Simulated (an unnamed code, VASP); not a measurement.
What r²SCAN cost for MgSn2Se3

The system is a crystal of composition MgSn2Se3. A relaxation of cell and atoms at the r²SCAN+rVV10 level (6 atoms, 6×6×2 k mesh) needed 3.4 min in the unnamed code, on 2 threads of an Arm Neoverse V2.

Starting cell: 6 atoms, space group P3m1, edges of 4.111, 4.111 and 13.019 Å, angles of 90°, 90° and 120°, 31.76 Å³ per atom. Relaxation of cell and atoms, run with the unnamed code. Settings: plane waves to 500 eV with PAW; a 6×6×2 k mesh; no spin polarisation. r²SCAN+rVV10 took 3.4 min on 2 threads of an Arm Neoverse V2. Result: relaxed volume 32.50 Å³/atom, gap 0.59 eV.

The cell is the same as at the start above. Single point with forces and stress, computed with VASP 6.6.1. Settings: plane waves to 600 eV with PAW (Mg, Se, Sn_d); a 6×6×2 k mesh; no spin polarisation; PBEsol with 1 MPI rank on an Intel Xeon. Result: gap 0.28 eV, pressure 0.1 GPa, largest force 0.032 eV/Å.

The r²SCAN+rVV10 run was launched with:
    dft run input.yaml --threads 2 --pin off --max-ram 2211MiB --backend cpu --events-out ev --progress --plain --runs-dir out

Each time is the wall time of a single run on a host shared with other jobs, which makes it rough. The times of the unnamed code are those of a development build of December 2026. Gaps are read on the k mesh, which can miss the band edges. The results hold for the settings shown, and need not be converged.
